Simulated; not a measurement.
# How long does r²SCAN take for GeNH7O?

GeNH7O has 10 atoms, and is taken here as neutral and with spin multiplicity 1. A geometry optimisation at the r²SCAN/def2-SVP level (95 basis functions) needed 48 s, on 2 threads of an Arm Neoverse V1. Every run below took under a minute.

Neighbour distances at the start include: Ge–O 1.79 Å, Ge–N 1.88 Å, Ge–H 1.54 Å, O–H 0.97 Å. No bond of normal length joins GeNH5O and H2, which come within 2.12 Å. Geometry optimisation, run with an electronic-structure code. Settings: def2-SVP (95 functions). r²SCAN took 48 s on 2 threads of an Arm Neoverse V1. Result: energy −2210.73688 hartree, dipole 1.79 D.

Neighbour distances at the start include: Ge–O 1.80 Å, Ge–N 1.88 Å, Ge–H 1.55 to 1.56 Å, O–H 0.97 Å. No bond of normal length joins GeNH5O and H2, which come within 2.13 Å. Geometry optimisation, run with an electronic-structure code. Settings: def2-SVP (95 functions). PBE took 7.7 s on 2 threads of an AMD EPYC 9R45 (Zen 5). Result: energy −2210.33717 hartree, dipole 1.76 D.

The r²SCAN run was launched with `dft run input.yaml --threads 2 --pin off --max-ram 3072MiB --backend cpu --events-out ev --progress --plain --runs-dir out`.

Times are wall-clock times, each measured once on a host shared with other jobs, which makes it rough. The program was a development build of December 2026, and later builds may differ in speed. Unless noted, its times include a search for a lower state from other starts. Results belong to these settings; their convergence is not shown here.
